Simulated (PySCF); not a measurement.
# C4H3ClO2S2: results and run times by method

C4H3ClO2S2 (SMILES O=S(=O)(Cl)c1cccs1) has 12 atoms, and is taken here as neutral and with spin multiplicity 1. An NMR calculation at the PBE0/pcSseg-2 level (387 basis functions) took 38 s in PySCF, on 2 threads of an AMD EPYC 9R45 (Zen 5). Every run below took under a minute.

Neighbour distances include: S–Cl 2.05 Å, S–O 1.42 Å, C–S 1.70 to 1.73 Å, C–C 1.37 to 1.41 Å. NMR calculations, computed with PySCF 2.14.0 (with in-house routines). Settings: pcSseg-2 (387 functions); density fitting. Each one ran with 2 threads of an AMD EPYC 9R45 (Zen 5).
- KT3: 38 s; mean C shielding 49.7 ppm, mean H shielding 24.13 ppm, HOMO–LUMO gap 3.87 eV
- B97-2: 37 s; mean C shielding 42.4 ppm, mean H shielding 23.96 ppm, HOMO–LUMO gap 5.45 eV
- PBE0 (also field gradients and fields on a grid): 38 s; mean C shielding 40.0 ppm, mean H shielding 23.79 ppm, HOMO–LUMO gap 5.75 eV
- ωB97X-D: 46 s; mean C shielding 37.9 ppm, mean H shielding 23.87 ppm, HOMO–LUMO gap 9.21 eV

On like hardware and at like settings, ωB97X-D took about 1.2 times as long as KT3. No ratio to KT3 is drawn for PBE0, since the runs differ in settings.

Each time is the wall time of a single run on a host shared with other jobs, which makes it rough. Results belong to these settings; their convergence is not shown here.
